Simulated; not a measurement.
How long does RPA@PBE take for C8H22N2NiS2?

C8H22N2NiS2 has 35 atoms, and is taken here as neutral and with spin multiplicity 3, which need not be its ground state. A run at the RPA@PBE/def2-TZVP level (561 basis functions) finished in 14 s, on one NVIDIA H100 GPU and 2 threads of an AMD EPYC 7R13 (Zen 3), building on an earlier run. Every run below took under a minute.

Neighbour distances include: Ni–S 2.22 Å, Ni–N 2.25 Å, C–S 1.83 Å, C–N 1.47 Å. Single points, run with an electronic-structure code. Settings: unrestricted; no search from other starts. Each one ran with one NVIDIA H100 GPU and 2 threads of an AMD EPYC 7R13 (Zen 3).

Method     Basis                      Energy (hartree)  Correlation energy (hartree)  Wall time  Notes
PBE-D4     def2-TZVP (561 functions)  −2731.43109       –                             8.0 s      density fitting; started from an earlier run
revPBE-D4  def2-TZVP (561 functions)  −2732.28440       –                             9.0 s      density fitting; started from an earlier run
B97M-V     def2-TZVP (561 functions)  −2732.00404       –                             30 s       density fitting; started from an earlier run
r²SCAN-D4  def2-TZVP (561 functions)  −2732.23274       –                             17 s       density fitting; started from an earlier run
HF         STO-3G (108 functions)     −2696.18736       –                             2.3 s
LC-ωPBE    def2-TZVP (561 functions)  −2731.83570       –                             19 s       density fitting; started from an earlier run
PBE0-D4    def2-TZVP (561 functions)  −2731.52995       –                             30 s       density fitting; started from an earlier run
MP2        def2-TZVP (561 functions)  −2729.47117       −2.71818                      14 s       25 frozen orbitals; started from an earlier run
RPA@PBE    def2-TZVP (561 functions)  −2730.91986       −4.50691                      14 s       25 frozen orbitals; started from an earlier run

No ratio to PBE-D4/def2-TZVP is drawn for the higher levels, because of different settings or a start from an earlier run. ⟨S²⟩ of the unrestricted determinant reaches 3.02, against 2.00 for a pure spin state.

The RPA@PBE/def2-TZVP run was launched with:
    dft run in.yaml --threads 2 --pin off --events-out ev --progress --plain --max-ram 32768MiB --backend cuda --devices 0, --max-vram 18GiB

Each time is the wall time of a single run on a host shared with other jobs, which makes it rough. Other jobs may have used the GPU too. The program was a development build of December 2026, and later builds may differ in speed. Results belong to these settings; their convergence is not shown here.
